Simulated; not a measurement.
# What HF and r²SCAN cost for CH6NS

CH6NS (SMILES CN[SH2+]) has 9 atoms, and is taken here with a charge of +1 and with spin multiplicity 1. A run at the r²SCAN-D4/def2-SVP level (76 basis functions) finished in 3.9 s, on 1 thread of an AMD EPYC (Zen 3).

Neighbour distances include: N–S 1.69 Å, C–N 1.46 Å, S–H 1.37 Å, N–H 1.02 Å. Single points, run with an electronic-structure code. Each one ran with 1 thread of an AMD EPYC (Zen 3).

| Method | Basis | Energy (hartree) | Wall time | Notes |
| --- | --- | --- | --- | --- |
| r²SCAN-D4 | def2-SVP (76 functions) | −494.04054 | 3.9 s | no search from other starts |
| HF | STO-3G (25 functions) | −487.56007 | 0.47 s |  |

No ratio is drawn from the two times, since the runs differ in settings.

The r²SCAN-D4/def2-SVP run was launched with `dft run input.yaml --threads 1 --pin off --max-ram 2610MiB --events-out events.jsonl --progress --plain --runs-dir runs`.

Times are wall-clock times, each measured once on a shared host, where other jobs can slow it. The times of the program are those of a development build of December 2026. Unless noted, its times include a search for a lower state from other starts. The results hold for the settings shown, and need not be converged.
